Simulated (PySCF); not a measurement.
# The cost of calculations on C10H26N2Si

C10H26N2Si (SMILES CC[Si](CC)(NC(C)C)NC(C)C) has 39 atoms, and is taken here as neutral and with spin multiplicity 1. An NMR calculation at the PBE0/pcSseg-1 level (358 basis functions) needed 1.7 min in PySCF, on 2 threads of an Intel Xeon 6975P-C (Granite Rapids). Every run below took under five minutes.

Neighbour distances include: Si–N 1.74 to 1.75 Å, Si–C 1.89 to 1.90 Å, C–N 1.45 to 1.46 Å, C–C 1.52 to 1.53 Å. NMR calculations, run with PySCF 2.14.0 (with in-house routines). Settings: pcSseg-1 (358 functions); density fitting. Each one ran with 2 threads of an Intel Xeon 6975P-C (Granite Rapids).

| Method | Mean C shielding (ppm) | Mean H shielding (ppm) | HOMO–LUMO gap (eV) | Wall time | Notes |
| --- | --- | --- | --- | --- | --- |
| KT2 | 155.2 | 29.92 | 5.03 | 92 s |  |
| PBE0 | 158.3 | 30.12 | 7.20 | 1.7 min | also fields on a grid |

No ratio is drawn from the two times, since the runs differ in settings.

Times are wall-clock times, each measured once on a host shared with other jobs, which makes it rough. The results hold for the settings shown, and need not be converged.
